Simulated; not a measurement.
# How long does CCSDT(Q) take for CH4NSi?

CH4NSi has 7 atoms, and is taken here as neutral and with spin multiplicity 2. A run at the CCSDT(Q)/cc-pVDZ level (66 basis functions) took 25 s, on one NVIDIA H100 GPU and 2 threads of an AMD EPYC 7R13 (Zen 3). Every run below took under a minute.

Neighbour distances: C–N 1.16 Å, Si–H 1.48 Å. No bond of normal length joins SiH3, H and CN, which come within 1.48 Å. The geometry need not be a minimum. Single points, run with an electronic-structure code. Settings: cc-pVDZ (66 functions).

| Method | Energy (hartree) | Correlation energy (hartree) | Wall time | Hardware | Notes |
| --- | --- | --- | --- | --- | --- |
| LDA | −382.60089 | – | 0.67 s | 1 thread, AMD EPYC 7R13 (Zen 3) | unrestricted |
| PBE | −384.34629 | – | 1.2 s | 1 thread, AMD EPYC 7R13 (Zen 3) | unrestricted |
| r²SCAN | −384.53180 | – | 3.0 s | 1 thread, AMD EPYC 7R13 (Zen 3) | unrestricted |
| HF | −383.45099 | – | 0.95 s | 1 thread, AMD EPYC 7R13 (Zen 3) | unrestricted |
| B3LYP | −384.63900 | – | 1.9 s | 1 thread, AMD EPYC 7R13 (Zen 3) | unrestricted |
| PBE0 | −384.37354 | – | 1.9 s | 1 thread, AMD EPYC 7R13 (Zen 3) | unrestricted |
| ωB97M-V | −384.54055 | – | 6.5 s | 1 thread, AMD EPYC 7R13 (Zen 3) | unrestricted |
| B2PLYP | −384.38939 | – | 2.4 s | 1 thread, AMD EPYC 7R13 (Zen 3) | 7 frozen orbitals; unrestricted |
| RPA@PBE | −384.08469 | −0.67568 | 2.8 s | 1 thread, AMD EPYC 7R13 (Zen 3) | 7 frozen orbitals; unrestricted |
| MRCISD+Q(3,3) | −383.87869 | – | 7.5 s | 1 × NVIDIA H100 + 2 threads, AMD EPYC 7R13 (Zen 3) | frozen core; restricted open-shell |
| CCSD(T) | −383.88963 | −0.43864 | 7.0 s | 1 thread, AMD EPYC 7R13 (Zen 3) | 7 frozen orbitals; unrestricted |
| CCSDT(Q) | −383.89327 | −0.44228 | 25 s | 1 × NVIDIA H100 + 2 threads, AMD EPYC 7R13 (Zen 3) | 7 frozen orbitals; unrestricted |

No ratio to PBE is drawn for the higher levels, because of different hardware or settings or searches for a lower state. ⟨S²⟩ of the unrestricted determinant reaches 0.99, against 0.75 for a pure spin state. CCSDT(Q) lies 3.64 millihartree below CCSD(T). The T1 diagnostic reaches 0.045, so coupled cluster is less dependable here than usual.

The CCSDT(Q) run was launched with `dft run in.yaml --threads 2 --pin off --events-out ev --progress --plain --max-ram 16896MiB --backend cuda --devices 0, --max-vram 18GiB`.

Each time is the wall time of a single run on a host shared with other jobs, which makes it rough. Other jobs may have used the GPU too. The times of the program are those of a development build of December 2026. Unless noted, its times include a search for a lower state from other starts. Results belong to these settings; their convergence is not shown here.
